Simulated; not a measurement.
AlSiPH6: results and run times by method

AlSiPH6 (SMILES [AlH3-][SiH+]P) has 9 atoms, and is taken here as neutral and with spin multiplicity 1. A run at the r²SCAN-D4/def2-SVP level (84 basis functions) needed 2.0 s, on 1 thread of an AMD EPYC 7R43 (Zen 3). Every run below took under ten seconds.

Neighbour distances include: Si–P 2.25 Å, Al–Si 2.56 Å, P–H 1.39 Å, Si–H 1.49 Å. Single points, computed with an electronic-structure code. Hardware for each run: 1 thread of an AMD EPYC 7R43 (Zen 3).

Method     Basis                    Energy (hartree)  HOMO–LUMO gap (eV)  Wall time  Notes
r²SCAN-D4  def2-SVP (84 functions)  −876.43618        2.06                2.0 s      no search from other starts
HF         STO-3G (33 functions)    −864.92951        –                   0.20 s

No ratio is drawn from the two times, since the runs differ in settings.

The r²SCAN-D4/def2-SVP run was launched with:
    dft run input.yaml --threads 1 --pin off --max-ram 2610MiB --events-out events.jsonl --progress --plain --runs-dir runs

Each time is the wall time of a single run on a host shared with other jobs, which makes it rough. The program was a development build of December 2026, and later builds may differ in speed. Unless noted, its times include a search for a lower state from other starts. The results hold for the settings shown, and need not be converged.
